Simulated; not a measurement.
# How long does CCSD(T) take for CH4ClFGeO?

CH4ClFGeO (SMILES C[O][GeH]([F])[Cl]) has 9 atoms, and is taken here as neutral and with spin multiplicity 1. A run at the CCSD(T)/def2-TZVPP level (239 basis functions) needed 4.2 min, on 4 threads of an Arm Neoverse V1. Every run below took under five minutes.

Neighbour distances include: Ge–Cl 2.13 Å, Ge–F 1.72 Å, Ge–O 1.75 Å, C–O 1.42 Å. Single points, computed with an electronic-structure code. Hardware for each run: 4 threads of an Arm Neoverse V1.

| Method | Basis | Energy (hartree) | Correlation energy (hartree) | HOMO–LUMO gap (eV) | Dipole (D) | Wall time | Notes |
| --- | --- | --- | --- | --- | --- | --- | --- |
| BLYP-D4 | def2-TZVPP (239 functions) | −2753.01057 | – | 5.64 | – | 2.4 s |  |
| revPBE-D4 | def2-TZVPP (239 functions) | −2752.68480 | – | 5.77 | – | 2.3 s |  |
| B97M-V | def2-TZVPP (239 functions) | −2752.42287 | – | 6.50 | – | 11 s |  |
| r²SCAN-D4 | def2-TZVPP (239 functions) | −2752.84906 | – | 6.41 | 2.73 | 6.0 s | also forces |
| HSE06-D4 | def2-TZVPP (239 functions) | −2752.33709 | – | 7.60 | – | 6.0 s |  |
| PBE0-D4 | def2-TZVPP (239 functions) | −2752.35418 | – | 8.38 | – | 4.5 s |  |
| ωB97X-V | def2-TZVPP (239 functions) | −2752.65967 | – | 13.11 | – | 9.5 s |  |
| PBE-QIDH | def2-TZVPP (239 functions) | −2751.91605 | – | – | – | 7.0 s | 17 frozen orbitals |
| MP2 | cc-pVTZ (223 functions) | −2750.65460 | −1.04424 | – | – | 9.0 s | 17 frozen orbitals; also forces |
| RPA@PBE | def2-TZVPP (239 functions) | −2751.21065 | −1.71614 | – | – | 5.5 s | 17 frozen orbitals |
| CCSD(T) | def2-TZVPP (239 functions) | −2750.74293 | −1.16704 | – | – | 4.2 min | 17 frozen orbitals |

With matching settings and hardware, PBE-QIDH/def2-TZVPP took about 2.9 times as long as BLYP-D4/def2-TZVPP, RPA@PBE/def2-TZVPP about 2.3 times and CCSD(T)/def2-TZVPP about 110 times. No ratio to BLYP-D4/def2-TZVPP is drawn for r²SCAN-D4/def2-TZVPP or MP2/cc-pVTZ, since the runs differ in settings.

The CCSD(T)/def2-TZVPP run was launched with `dft run in.yaml --threads 4 --pin off --events-out ev --progress --plain --max-ram 10444MiB`.

Times are wall-clock times, each measured once on a host shared with other jobs, which makes it rough. The program was a development build of December 2026, and later builds may differ in speed. Unless noted, its times include a search for a lower state from other starts. Results belong to these settings; their convergence is not shown here.
